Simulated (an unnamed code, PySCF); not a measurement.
How long does CCSD(T) take for C2H10BNSi?

C2H10BNSi (SMILES BN([SiH3])CC) has 15 atoms, and is taken here as neutral and with spin multiplicity 1. A run at the CCSD(T)/def2-TZVPP level (306 basis functions) needed 24 min in the unnamed code, on 4 threads of an Arm Neoverse N1.

Neighbour distances include: Si–N 1.75 Å, C–N 1.47 Å, B–N 1.40 Å, C–C 1.52 Å. Single points, computed with the unnamed code. Each one ran with 4 threads of an Arm Neoverse N1.

Method      Basis                       Energy (hartree)  Correlation energy (hartree)  HOMO–LUMO gap (eV)  Dipole (D)  Wall time  Notes
LDA         def2-TZVPP (306 functions)  −448.73487        –                             5.49                –           2.8 s
revPBE-D4   def2-TZVPP (306 functions)  −451.34812        –                             5.64                –           4.6 s
B97M-V      def2-TZVPP (306 functions)  −451.36038        –                             6.15                –           22 s
r²SCAN-D4   def2-TZVPP (306 functions)  −451.30309        –                             6.17                1.58        11 s       also forces
HSE06-D4    def2-TZVPP (306 functions)  −451.09428        –                             6.99                –           7.0 s
PBE0-D4     def2-TZVPP (306 functions)  −451.11208        –                             7.77                –           7.0 s
r²SCAN0-D4  def2-TZVPP (306 functions)  −451.28874        –                             8.15                –           11 s
B2PLYP      def2-TZVPP (306 functions)  −451.15977        –                             –                   –           13 s       9 frozen orbitals
MP2         def2-QZVPP (598 functions)  −450.60647        −0.84826                      –                   –           62 s       9 frozen orbitals
RPA@PBE     def2-TZVPP (306 functions)  −451.07764        −1.39439                      –                   –           13 s       9 frozen orbitals
CCSD(T)     def2-TZVPP (306 functions)  −450.63123        −0.89024                      –                   –           24 min     9 frozen orbitals

With matching settings and hardware, B2PLYP/def2-TZVPP took about 4.7 times as long as LDA/def2-TZVPP, RPA@PBE/def2-TZVPP about 4.5 times and CCSD(T)/def2-TZVPP about 530 times. No ratio to LDA/def2-TZVPP is drawn for r²SCAN-D4/def2-TZVPP or MP2/def2-QZVPP, since the runs differ in settings.

Neighbour distances include: Si–N 1.75 Å, C–N 1.47 Å, B–N 1.40 Å, C–C 1.52 Å. Single points with forces, computed with PySCF 2.14.0. Each one ran with 1 thread of an Intel Xeon at 2.5 GHz (Skylake/Cascade Lake).

Method  Basis                      Energy (hartree)  Correlation energy (hartree)  HOMO–LUMO gap (eV)  Dipole (D)  Notes
TPSS    def2-SVPD (184 functions)  −451.22752        –                             5.91                1.62
HF      def2-SVP (124 functions)   −449.45945        –                             14.58               1.34
PBE0    def2-SVP (124 functions)   −450.82217        –                             7.99                1.61
MP2     cc-pVDZ (124 functions)    −450.32001        −0.65033                      –                   –           9 frozen orbitals

The CCSD(T)/def2-TZVPP run was launched with:
    dft run in.yaml --threads 4 --pin off --events-out ev --progress --plain --max-ram 10444MiB

Times are wall-clock times, each measured once on a shared host, where other jobs can slow it. The times of the unnamed code are those of a development build of December 2026. Unless noted, its times include a search for a lower state from other starts. Results belong to these settings; their convergence is not shown here.
